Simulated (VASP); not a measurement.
# TiBr2: results and run times by method

The system is a crystal of composition TiBr2. A relaxation of cell and atoms at the r²SCAN level (3 atoms, 12×12×8 k mesh) took 3.8 h in VASP, with 1 MPI rank on an Intel Xeon (Emerald Rapids).

Starting cell: 3 atoms, space group P-3m1, edges of 3.629, 3.629 and 6.492 Å, angles of 90°, 90° and 120°, 24.68 Å³ per atom. Relaxations of cell and atoms, computed with VASP 6.6.1.
- PBE (plane waves to 600 eV with PAW (Br, Ti_sv); 8×8×4 mesh; no spin polarisation): 11 min with 1 MPI rank on an Intel Xeon Platinum 8488C (Sapphire Rapids); relaxed volume 26.45 Å³/atom, no gap
- r²SCAN (plane waves to 550 eV with PAW (Br, Ti_sv); 12×12×8 mesh; spin-polarised; also populations): 3.8 h with 1 MPI rank on an Intel Xeon (Emerald Rapids); relaxed volume 28.16 Å³/atom, gap 0.55 eV, net moment 2.00 μB

No ratio is drawn from the two times, since the runs differ in hardware and settings. The time of r²SCAN includes a first relaxation with PBE, which took 58 min.

Each step of the r²SCAN run was launched with `mpirun -np 1 vasp_std > vasp.out`.

Each time is the wall time of a single run on a shared host, where other jobs can slow it. Gaps are read on the k mesh, which can miss the band edges. Results belong to these settings; their convergence is not shown here.
